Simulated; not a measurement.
# Timings for C5H7BO: r²SCAN, CCSD(T) and more

C5H7BO (SMILES C=C1[BH2-][O+]=CC=C1) has 14 atoms, and is taken here as neutral and with spin multiplicity 1. A run at the CCSD(T)/def2-SVP level (133 basis functions) took 55 s, on 2 threads of an Intel Xeon at 2.5 GHz (Skylake/Cascade Lake). Every run below took under a minute.

Neighbour distances include: C–O 1.26 Å, B–O 1.57 Å, C–C 1.36 to 1.44 Å, B–C 1.61 Å. Single points, computed with an electronic-structure code. Each run used 2 threads of an Intel Xeon at 2.5 GHz (Skylake/Cascade Lake).
- MP2 (def2-TZVPP, 315 functions; 7 frozen orbitals): 31 s; energy −294.15424 hartree, correlation energy −1.13099 hartree
- CCSD(T) (def2-SVP, 133 functions; 7 frozen orbitals): 55 s; energy −293.71509 hartree, correlation energy −1.02106 hartree

No cost ratio is given, since the runs differ in settings.

Another geometry was used too. Neighbour distances include: C–O 1.24 Å, B–O 1.52 Å, C–C 1.35 to 1.43 Å, B–C 1.62 Å. Single point, computed with an electronic-structure code. Settings: def2-SVP (133 functions); no search from other starts. r²SCAN-D4 took 5.1 s on 2 threads of an Intel Xeon at 2.5 GHz (Skylake/Cascade Lake). Result: energy −294.38532 hartree, HOMO–LUMO gap 1.95 eV.

The CCSD(T)/def2-SVP run was launched with `dft run input.yaml --threads 2 --pin off --max-ram 5220MiB --events-out events.jsonl --progress --plain --runs-dir runs`.

Each time is the wall time of a single run on a host shared with other jobs, which makes it rough. The times of the program are those of a development build of December 2026. Unless noted, its times include a search for a lower state from other starts. The results hold for the settings shown, and need not be converged.
